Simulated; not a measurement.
# C3H9EuN6 at 3 levels of theory: results, times and hardware

C3H9EuN6 has 19 atoms, and is taken here with a charge of −1 and with spin multiplicity 6, which need not be its ground state. A run at the B2PLYP/def2-TZVP level (426 basis functions) needed 8.8 min, on 4 threads of an Intel Xeon at 2.7 GHz, building on an earlier run. Every run below took under ten minutes.

Neighbour distances include: Eu–N 2.48 to 2.49 Å, Eu–C 2.86 to 2.89 Å, C–N 1.33 Å, N–H 1.02 Å. Single points, computed with an electronic-structure code. Settings: def2-TZVP (426 functions); unrestricted; no search from other starts; core potential. Hardware for each run: 4 threads of an Intel Xeon at 2.7 GHz.
- PBE-D4 (started from an earlier run): 79 s; energy −1158.46471 hartree
- PBE0-D4: 6.3 min; energy −1158.36227 hartree
- B2PLYP (13 frozen orbitals; started from an earlier run): 8.8 min; energy −1158.15304 hartree

No ratio to PBE-D4 is drawn for PBE0-D4 or B2PLYP, because of different settings or a start from an earlier run. The highest filled level lies above zero in at least one run, where the extra charge is then held only by the finite basis. ⟨S²⟩ of the unrestricted determinant reaches 9.76, against 8.75 for a pure spin state.

The B2PLYP run was launched with `dft run in.yaml --threads 4 --pin off --events-out ev --progress --plain --max-ram 6963MiB`.

Each time is the wall time of a single run on a shared host, where other jobs can slow it. The program was a development build of December 2026, and later builds may differ in speed. The results hold for the settings shown, and need not be converged.
